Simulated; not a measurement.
# Zr33O63: results and run times by method

The system is a supercell of composition Zr33O63 with a charge of +3 per cell. A run at the HSE06 level (96 atoms, 1×1×1 shifted k mesh) took 1.8 min, on one NVIDIA GB300 GPU and 8 threads of an Arm Neoverse V2. Every run below took under five minutes.

Cell: 96 atoms, edges of 10.256, 10.423 and 10.590 Å, angles of 90°, 99.6° and 90°, 11.63 Å³ per atom. Single point with forces, populations and analysis of states, run with an electronic-structure code. Settings: plane waves to 420 eV with PAW; a 1×1×1 shifted k mesh; spin-polarised; symmetry off. HSE06 took 1.8 min on one NVIDIA GB300 GPU and 8 threads of an Arm Neoverse V2. Result: gap 1.67 eV, largest force 0.270 eV/Å, net moment 1.00 μB.

Starting cell: 96 atoms, edges of 10.256, 10.423 and 10.590 Å, angles of 90°, 99.6° and 90°, 11.63 Å³ per atom. Its atoms' positions may differ from those above. Relaxation of the atoms, run with an electronic-structure code. Further output: populations. Settings: plane waves to 420 eV with PAW; a 1×1×1 shifted k mesh; spin-polarised; symmetry off. PBEsol took 84 s on one NVIDIA GB300 GPU and 8 threads of an Arm Neoverse V2. Result: gap 0.63 eV, net moment 1.00 μB.

The HSE06 run was launched with `dft run in.yaml --threads 8 --pin off --max-ram 118750MiB --runs-dir r --events-out ev --progress --plain --backend cuda --devices 0,`.

Each time is the wall time of a single run on a host shared with other jobs, which makes it rough. Other jobs may have used the GPU too. The program was a development build of December 2026, and later builds may differ in speed. With spin, its times can include a search for a lower state. Gaps lie between the cell's highest filled and lowest empty level on the k mesh. Some runs may not have reached the lowest state. Results belong to these settings; their convergence is not shown here.
